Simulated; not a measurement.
CH3ClGeS: results and run times by method

CH3ClGeS (SMILES C[S][Ge][Cl]) has 7 atoms, and is taken here as neutral and with spin multiplicity 1. A run at the CCSD(T)/def2-SVP level (97 basis functions) needed 31 s, on 1 thread of an Arm Neoverse V1.

Neighbour distances: Ge–Cl 2.20 Å, Ge–S 2.22 Å, C–S 1.81 Å, C–H 1.09 Å. Single points, computed with an electronic-structure code. Settings: def2-SVP (97 functions). Hardware for each run: 1 thread of an Arm Neoverse V1.

Method     Energy (hartree)  Correlation energy (hartree)  HOMO–LUMO gap (eV)  Wall time  Notes
BLYP       −2974.84231       –                             3.18                7.5 s
revPBE     −2974.48916       –                             3.23                7.5 s
r²SCAN     −2974.73155       –                             3.51                18 s
HF         −2971.51215       –                             10.27               3.6 s
CAM-B3LYP  −2974.92628       –                             7.20                11 s
PBE0       −2974.21620       –                             4.97                10 s
ωB97M-V    −2974.63653       –                             8.91                95 s
B2PLYP     −2974.10058       –                             –                   17 s       20 frozen orbitals
MP2        −2972.12574       −0.61359                      –                   4.8 s      20 frozen orbitals
RPA@PBE    −2972.44458       −0.98041                      –                   17 s       20 frozen orbitals
CCSD(T)    −2972.18452       −0.67237                      –                   31 s       20 frozen orbitals

With matching settings and hardware, r²SCAN took about 2.4 times as long as BLYP, ωB97M-V about 13 times and MP2 about 0.64 times. A ratio under one can come from fewer iterations or a quieter host. No ratio to BLYP is drawn for B2PLYP, RPA@PBE or CCSD(T), because of different settings or possibly different loads on the hosts. MP2 gives 91 % of the correlation energy of CCSD(T).

The CCSD(T) run was launched with:
    dft run input.yaml --threads 1 --pin off --max-ram 2610MiB --events-out events.jsonl --progress --plain --runs-dir runs

Times are wall-clock times, each measured once on a shared host, where other jobs can slow it. The times of the program are those of a development build of December 2026. Unless noted, its times include a search for a lower state from other starts. The results hold for the settings shown, and need not be converged.
